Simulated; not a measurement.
# What PBE and PBE0 cost for GeSi3H10

GeSi3H10 has 14 atoms, and is taken here with a charge of −1 and with spin multiplicity 2. A run at the PBE0-D4/def2-TZVPD level (273 basis functions) finished in 22 s, on one NVIDIA H100 GPU and 2 threads of an AMD EPYC 7R13 (Zen 3). Every run below took under a minute.

Neighbour distances: Ge–Si 2.38 Å, Ge–H 1.54 Å, Si–H 1.49 to 1.50 Å. Single points, run with an electronic-structure code. Settings: def2-TZVPD (273 functions); unrestricted; no search from other starts. Each run used one NVIDIA H100 GPU and 2 threads of an AMD EPYC 7R13 (Zen 3).

| Method | Energy (hartree) | Wall time | Notes |
| --- | --- | --- | --- |
| PBE-D4 | −2950.72577 | 11 s | started from an earlier run |
| PBE0-D4 | −2950.86866 | 22 s |  |
| r²SCANh-D4 | −2951.38970 | 19 s | started from an earlier run |

No ratio to PBE-D4 is drawn for PBE0-D4 or r²SCANh-D4, because of different settings or a start from an earlier run. The highest filled level lies above zero in at least one run, where the extra charge is then held only by the finite basis.

The PBE0-D4 run was launched with `dft run in.yaml --threads 2 --pin off --events-out ev --progress --plain --max-ram 32768MiB --backend cuda --devices 0, --max-vram 18GiB`.

Each time is the wall time of a single run on a host shared with other jobs, which makes it rough. Other jobs may have used the GPU too. The times of the program are those of a development build of December 2026. Results belong to these settings; their convergence is not shown here.
